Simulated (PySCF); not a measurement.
# Timings for C5H6F3OP: CAM-B3LYP and PBE0

C5H6F3OP (SMILES O=[PH]1C=C(C(F)(F)F)CC1) has 16 atoms, and is taken here as neutral and with spin multiplicity 1. An NMR calculation at the PBE0/pcSseg-1 level (207 basis functions) took 26 s in PySCF, on 1 thread of an Intel Xeon 6975P-C (Granite Rapids). Every run below took under a minute.

Neighbour distances include: P–O 1.49 Å, C–P 1.81 to 1.84 Å, C–F 1.33 to 1.34 Å, C–C 1.34 to 1.53 Å. NMR calculations, run with PySCF 2.14.0 (with in-house routines). Settings: pcSseg-1 (207 functions); density fitting. Hardware for each run: 1 thread of an Intel Xeon 6975P-C (Granite Rapids).
- CAM-B3LYP: 35 s; mean C shielding 85.3 ppm, mean H shielding 27.44 ppm, HOMO–LUMO gap 9.03 eV
- PBE0 (continuum solvent, water): 26 s; mean C shielding 88.6 ppm, mean H shielding 27.09 ppm, HOMO–LUMO gap 6.83 eV

No cost ratio is given, since the runs differ in settings.

Each time is the wall time of a single run on a shared host, where other jobs can slow it. Results belong to these settings; their convergence is not shown here.
